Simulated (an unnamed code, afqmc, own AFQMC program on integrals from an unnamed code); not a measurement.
# CTi: results and run times by method

CTi has 2 atoms, and is taken here as neutral and with spin multiplicity 1. A run at the CCSDTQ/def2-SVP level (45 basis functions) needed 12 s in the unnamed code, on one NVIDIA H100 GPU and 2 threads of an AMD EPYC 7R13 (Zen 3).

Neighbour distances: Ti–C 1.58 Å. Single points, computed with the unnamed code.

| Method | Basis | Energy (hartree) | Correlation energy (hartree) | Dipole (D) | Wall time | Hardware | Notes |
| --- | --- | --- | --- | --- | --- | --- | --- |
| PBE | def2-TZVPP (95 functions) | −887.08986 | – | – | 48 s | 1 thread, Intel Xeon at 2.5 GHz | unrestricted |
| r²SCAN | def2-TZVPP (95 functions) | −887.29203 | – | 5.18 | 80 s | 1 thread, Intel Xeon at 2.5 GHz | unrestricted; also forces |
| HF | def2-TZVPP (95 functions) | −886.06242 | – | – | 91 s | 1 thread, Intel Xeon at 2.5 GHz | unrestricted |
| B3LYP | def2-TZVPP (95 functions) | −887.36302 | – | – | 38 s | 1 thread, Intel Xeon at 2.5 GHz | unrestricted |
| r²SCANh | def2-TZVPP (95 functions) | −887.27370 | – | – | 73 s | 1 thread, Intel Xeon at 2.5 GHz | unrestricted |
| ωB97X-V | def2-TZVPP (95 functions) | −887.20055 | – | – | 57 s | 1 thread, Intel Xeon at 2.5 GHz | unrestricted |
| B2PLYP | def2-TZVPP (95 functions) | −887.06218 | – | – | 1.9 min | 1 thread, Intel Xeon at 2.5 GHz | 10 frozen orbitals; unrestricted |
| RPA@PBE | def2-TZVPP (95 functions) | −886.46473 | −0.47986 | – | 51 s | 1 thread, Intel Xeon at 2.5 GHz | 10 frozen orbitals; unrestricted |
| CCSDT(Q) | def2-TZVPP (95 functions) | −886.34913 | −0.33044 | – | 3.7 min | 1 thread, Intel Xeon at 2.5 GHz | 10 frozen orbitals |
| CCSDTQ | def2-SVP (45 functions) | −886.14013 | −0.28608 | – | 12 s | 1 × NVIDIA H100 + 2 threads, AMD EPYC 7R13 (Zen 3) | 10 frozen orbitals |

No ratio to PBE/def2-TZVPP is drawn for the higher levels, because of different hardware or settings or searches for a lower state. ⟨S²⟩ of the unrestricted determinant reaches 1.94, against 0.00 for a pure spin state. The T1 diagnostic reaches 0.075, so coupled cluster is less dependable here than usual.

Another geometry was used too. No bond of normal length joins Ti and C, which come within 5.40 Å. The geometry need not be a minimum. Single point, computed with afqmc (an in-house AFQMC program). Settings: def2-SVP (45 functions); unrestricted; 8 correlated electrons; integrals made beforehand. AFQMC/HF (phaseless, with the HF trial state; statistical error 1.28 millihartree) result: energy −886.03769 hartree.

The CCSDTQ/def2-SVP run was launched with `dft run in.yaml --threads 2 --pin off --events-out ev --progress --plain --max-ram 24576MiB --backend cuda --devices 0, --max-vram 18GiB`.

Each time is the wall time of a single run on a shared host, where other jobs can slow it. Other jobs may have used the GPU too. The unnamed code was a development build of December 2026, and later builds may differ in speed. Unless noted, its times include a search for a lower state from other starts. Results belong to these settings; their convergence is not shown here.
